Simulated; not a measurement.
Na3Li: results and run times by method

Na3Li has 4 atoms, and is taken here with a charge of −1 and with spin multiplicity 2. A run at the CCSD(T)/def2-TZVPPD level (127 basis functions) needed 37 s, on 4 threads of an Intel Xeon at 2.6 GHz, building on an earlier run. Every run below took under a minute.

Neighbour distances: Na–Na 3.60 Å, Na–Li 3.23 to 3.33 Å. Single points, computed with an electronic-structure code. Settings: unrestricted; no search from other starts. Hardware for each run: 4 threads of an Intel Xeon at 2.6 GHz.

Method   Basis                        Energy (hartree)  Correlation energy (hartree)  Wall time  Notes
LDA      def2-TZVPD (122 functions)   −491.74765        –                             0.90 s     started from an earlier run
PBE      def2-TZVPD (122 functions)   −494.05343        –                             1.8 s      started from an earlier run
r²SCAN   def2-TZVPD (122 functions)   −494.31435        –                             9.0 s      started from an earlier run; also forces
HF       def2-TZVPD (122 functions)   −493.02367        –                             2.2 s      started from an earlier run
B3LYP    def2-TZVPD (122 functions)   −494.46481        –                             2.4 s      started from an earlier run
r²SCANh  def2-TZVPD (122 functions)   −494.30570        –                             9.5 s      started from an earlier run
ωB97X-V  def2-TZVPD (122 functions)   −494.28541        –                             15 s       started from an earlier run
B2PLYP   def2-SVPD (66 functions)     −493.85053        –                             9.5 s      3 frozen orbitals; also forces
MP2      def2-TZVPD (122 functions)   −493.57880        −0.55511                      1.4 s      3 frozen orbitals; started from an earlier run
RPA@PBE  def2-TZVPD (122 functions)   −493.92865        −0.93380                      2.6 s      3 frozen orbitals; started from an earlier run
CCSD(T)  def2-TZVPPD (127 functions)  −493.63908        −0.61483                      37 s       3 frozen orbitals; started from an earlier run

No ratio to PBE/def2-TZVPD is drawn for the higher levels, because of different settings or a start from an earlier run. The highest filled level lies above zero in at least one run, where the extra charge is then held only by the finite basis. ⟨S²⟩ of the unrestricted determinant reaches 1.79, against 0.75 for a pure spin state. The T1 diagnostic reaches 0.068, so coupled cluster is less dependable here than usual.

The CCSD(T)/def2-TZVPPD run was launched with:
    dft run in.yaml --threads 4 --pin off --events-out ev --progress --plain --max-ram 3916MiB

Each time is the wall time of a single run on a shared host, where other jobs can slow it. The program was a development build of December 2026, and later builds may differ in speed. Results belong to these settings; their convergence is not shown here.
